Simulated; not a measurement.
# The cost of calculations on C3H7FO

C3H7FO has 12 atoms, and is taken here with a charge of +1 and with spin multiplicity 2. A run at the r²SCAN-D4/def2-SVP level (105 basis functions) needed 6.0 s, on 2 threads of an Intel Xeon at 2.5 GHz (Skylake/Cascade Lake).

Neighbour distances include: C–F 1.34 Å, C–O 1.32 Å, C–C 1.49 to 1.62 Å, O–H 0.98 Å. Single points, run with an electronic-structure code. Settings: unrestricted. Each run used 2 threads of an Intel Xeon at 2.5 GHz (Skylake/Cascade Lake).

| Method | Basis | Energy (hartree) | Wall time | Notes |
| --- | --- | --- | --- | --- |
| r²SCAN-D4 | def2-SVP (105 functions) | −292.86188 | 6.0 s | no search from other starts |
| HF | STO-3G (32 functions) | −287.88323 | 0.97 s |  |

No cost ratio is given, since the runs differ in settings.

The r²SCAN-D4/def2-SVP run was launched with `dft run input.yaml --threads 2 --pin off --max-ram 4350MiB --events-out events.jsonl --progress --plain --runs-dir runs`.

Each time is the wall time of a single run on a shared host, where other jobs can slow it. The program was a development build of December 2026, and later builds may differ in speed. Unless noted, its times include a search for a lower state from other starts. The results hold for the settings shown, and need not be converged.
